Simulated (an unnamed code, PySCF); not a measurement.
What CCSD(T) cost for CH4ClISi

CH4ClISi (SMILES C[SiH](Cl)I) has 8 atoms, and is taken here as neutral and with spin multiplicity 1. A run at the CCSD(T)/def2-TZVPP level (221 basis functions) finished in 1.8 min in the unnamed code, on 4 threads of an Arm Neoverse V2.

Neighbour distances include: Si–I 2.44 Å, Si–Cl 2.05 Å, Si–C 1.85 Å, Si–H 1.48 Å. Single points, run with the unnamed code. Settings: core potential. Each one ran with 4 threads of an Arm Neoverse V2.

Method     Basis                       Energy (hartree)  Correlation energy (hartree)  HOMO–LUMO gap (eV)  Dipole (D)  Wall time  Notes
LDA        def2-TZVPP (221 functions)  −1084.60851       –                             5.12                –           1.6 s
revPBE-D4  def2-TZVPP (221 functions)  −1087.96264       –                             5.25                –           1.8 s
B97M-V     def2-TZVPP (221 functions)  −1087.85497       –                             5.84                –           8.5 s
r²SCAN-D4  def2-TZVPP (221 functions)  −1088.09925       –                             5.83                1.93        4.4 s      also forces
BHLYP-D4   def2-TZVPP (221 functions)  −1087.99977       –                             9.13                –           2.9 s
HSE06-D4   def2-TZVPP (221 functions)  −1087.74085       –                             6.45                –           3.1 s
PBE0-D4    def2-TZVPP (221 functions)  −1087.75967       –                             7.22                –           2.9 s
B2PLYP     def2-TZVPP (221 functions)  −1087.60370       –                             –                   –           4.5 s      15 frozen orbitals
MP2        def2-QZVPP (399 functions)  −1086.66307       −1.19712                      –                   –           13 s       15 frozen orbitals
RPA@PBE    def2-TZVPP (221 functions)  −1086.84141       −1.44743                      –                   –           3.9 s      15 frozen orbitals
CCSD(T)    def2-TZVPP (221 functions)  −1086.46689       −1.02586                      –                   –           1.8 min    15 frozen orbitals

On like hardware and at like settings, B2PLYP/def2-TZVPP took about 2.8 times as long as LDA/def2-TZVPP, RPA@PBE/def2-TZVPP about 2.4 times and CCSD(T)/def2-TZVPP about 67 times. No ratio to LDA/def2-TZVPP is drawn for r²SCAN-D4/def2-TZVPP or MP2/def2-QZVPP, since the runs differ in settings.

Neighbour distances include: Si–I 2.44 Å, Si–Cl 2.05 Å, Si–C 1.85 Å, Si–H 1.48 Å. Single points with forces, computed with PySCF 2.14.0. Settings: core potential. Hardware for each run: 1 thread of an Intel Xeon at 2.7 GHz.

Method  Basis                      Energy (hartree)  HOMO–LUMO gap (eV)  Dipole (D)
PBE     def2-TZVP (179 functions)  −1087.64813       5.21                1.85
r²SCAN  def2-SVP (96 functions)    −1087.77842       5.88                2.07
HF      def2-SVP (96 functions)    −1085.12194       13.49               2.22
PBE0    def2-SVP (96 functions)    −1087.43322       7.33                2.05

The CCSD(T)/def2-TZVPP run was launched with:
    dft run in.yaml --threads 4 --pin off --events-out ev --progress --plain --max-ram 10444MiB

Each time is the wall time of a single run on a host shared with other jobs, which makes it rough. The unnamed code was a development build of December 2026, and later builds may differ in speed. Unless noted, its times include a search for a lower state from other starts. Results belong to these settings; their convergence is not shown here.
